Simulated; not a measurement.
# How long does CCSD(T) take for Hf2Te3?

Hf2Te3 has 5 atoms, and is taken here as neutral and with spin multiplicity 1. A run at the CCSD(T)/def2-SVP level (142 basis functions) finished in 78 s, on 4 threads of an Intel Xeon Platinum 8488C (Sapphire Rapids), building on an earlier run. Every run below took under five minutes.

Neighbour distances: Hf–Hf 2.95 Å, Hf–Te 2.58 to 2.82 Å. Single points, computed with an electronic-structure code. Settings: no search from other starts; core potential; started from an earlier run. Each one ran with 4 threads of an Intel Xeon Platinum 8488C (Sapphire Rapids).

| Method | Basis | Energy (hartree) | Correlation energy (hartree) | HOMO–LUMO gap (eV) | Dipole (D) | Wall time | Notes |
| --- | --- | --- | --- | --- | --- | --- | --- |
| PBE-D4 | def2-TZVP (230 functions) | −900.28275 | – | 0.24 | 5.74 | 3.1 s | also forces |
| B97M-V | def2-TZVP (230 functions) | −900.20529 | – | 0.49 | – | 11 s |  |
| r²SCAN-D4 | def2-TZVP (230 functions) | −900.60015 | – | 0.51 | – | 5.5 s |  |
| B3LYP-D4 | def2-TZVP (230 functions) | −900.53997 | – | 1.50 | – | 4.2 s |  |
| PBE0-D4 | def2-TZVP (230 functions) | −900.25744 | – | 1.83 | – | 6.0 s |  |
| PBE-QIDH | def2-TZVP (230 functions) | −899.57981 | – | – | – | 8.5 s | 12 frozen orbitals |
| MP2 | def2-TZVP (230 functions) | −898.04542 | −1.97313 | – | – | 10 s | 12 frozen orbitals |
| CCSD(T) | def2-SVP (142 functions) | −896.85385 | −0.84544 | – | – | 78 s | 12 frozen orbitals |

No ratio to PBE-D4/def2-TZVP is drawn for the higher levels, since the runs differ in settings.

The CCSD(T)/def2-SVP run was launched with `dft run in.yaml --threads 4 --pin off --events-out ev --progress --plain --max-ram 4787MiB`.

Each time is the wall time of a single run on a shared host, where other jobs can slow it. The program was a development build of December 2026, and later builds may differ in speed. The results hold for the settings shown, and need not be converged.
